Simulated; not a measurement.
# The cost of calculations on CHGe

CHGe (SMILES [CH]#[Ge+]) has 3 atoms, and is taken here with a charge of +1 and with spin multiplicity 1. A run at the CCSD(T)/def2-TZVPP level (93 basis functions) needed 5.7 s, on 1 thread of an Arm Neoverse V1. Every run below took under ten seconds.

Neighbour distances: Ge–C 1.93 Å, C–H 1.11 Å. Single points, computed with an electronic-structure code. Each one ran with 1 thread of an Arm Neoverse V1.
- PBE0 (def2-TZVPD, 100 functions; also forces): 3.6 s; energy −2114.91840 hartree, HOMO–LUMO gap 1.89 eV
- CCSD(T) (def2-TZVPP, 93 functions; 10 frozen orbitals): 5.7 s; energy −2113.75252 hartree, correlation energy −0.36151 hartree

No cost ratio is given, since the runs differ in settings.

Another geometry was used too. Neighbour distances: Ge–C 1.91 Å, C–H 1.10 Å. Single point, computed with an electronic-structure code. Settings: def2-SVP (51 functions); no search from other starts. r²SCAN-D4 took 1.1 s on 1 thread of an Arm Neoverse V1. Result: energy −2114.88900 hartree.

The CCSD(T)/def2-TZVPP run was launched with `dft run input.yaml --threads 1 --pin off --max-ram 2610MiB --events-out events.jsonl --progress --plain --runs-dir runs`.

Times are wall-clock times, each measured once on a shared host, where other jobs can slow it. The times of the program are those of a development build of December 2026. Unless noted, its times include a search for a lower state from other starts. Results belong to these settings; their convergence is not shown here.
